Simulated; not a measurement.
# Timings for NbCl4: PBE, PBE-QIDH and more

NbCl4 has 5 atoms, and is taken here with a charge of −1 and with spin multiplicity 3, which need not be its ground state. A run at the PBE-QIDH/def2-TZVPD level (224 basis functions) took 16 s, on 4 threads of an Arm Neoverse V1, building on an earlier run.

Neighbour distances: Nb–Cl 2.29 Å. Single points, computed with an electronic-structure code. Settings: def2-TZVPD (224 functions); unrestricted; no search from other starts; core potential. Each one ran with 4 threads of an Arm Neoverse V1.

| Method | Energy (hartree) | Wall time | Notes |
| --- | --- | --- | --- |
| PBE-D4 | −1897.44410 | 5.0 s | started from an earlier run |
| PBE0-D4 | −1897.56148 | 15 s |  |
| PBE-QIDH | −1897.13826 | 16 s | 20 frozen orbitals; started from an earlier run |

No ratio to PBE-D4 is drawn for PBE0-D4 or PBE-QIDH, because of different settings or a start from an earlier run. The highest filled level lies above zero in at least one run, where the extra charge is then held only by the finite basis.

The PBE-QIDH run was launched with `dft run in.yaml --threads 4 --pin off --events-out ev --progress --plain --max-ram 4787MiB`.

Each time is the wall time of a single run on a host shared with other jobs, which makes it rough. The program was a development build of December 2026, and later builds may differ in speed. The results hold for the settings shown, and need not be converged.
